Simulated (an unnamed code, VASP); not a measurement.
The cost of calculations on CsTiS2

The system is a crystal of composition CsTiS2. A run at the r²SCAN-D4 level (4 atoms, 14×14×6 k mesh) needed 26 min in VASP, with 1 MPI rank on an Intel Xeon.

Starting cell: 4 atoms, space group P4/mmm, edges of 4.437, 4.437 and 5.561 Å, angles of 90°, 27.37 Å³ per atom. Relaxation of cell and atoms, computed with the unnamed code. Further output: populations. Settings: plane waves to 420 eV with PAW; a 10×10×8 k mesh; spin-polarised; PBE. Result: relaxed volume 27.15 Å³/atom, no gap, net moment 1.01 μB.

Another cell: 4 atoms, space group P4/mmm, edges of 3.279, 3.279 and 8.004 Å, angles of 90°, 21.51 Å³ per atom. Single point with forces, stress and populations, computed with VASP 6.6.1. Settings: plane waves to 550 eV with PAW (Cs_sv, S, Ti_sv); a 14×14×6 k mesh; spin-polarised. r²SCAN-D4 took 26 min with 1 MPI rank on an Intel Xeon. Result: no gap, pressure 0.3 GPa, largest force 0.007 eV/Å, net moment 1.00 μB.

The time of r²SCAN-D4 includes a first step with PBE, which took 7.6 min.

Each step of the r²SCAN-D4 run was launched with:
    mpirun -np 1 vasp_std > vasp.out

Times are wall-clock times, each measured once on a host shared with other jobs, which makes it rough. The results hold for the settings shown, and need not be converged.
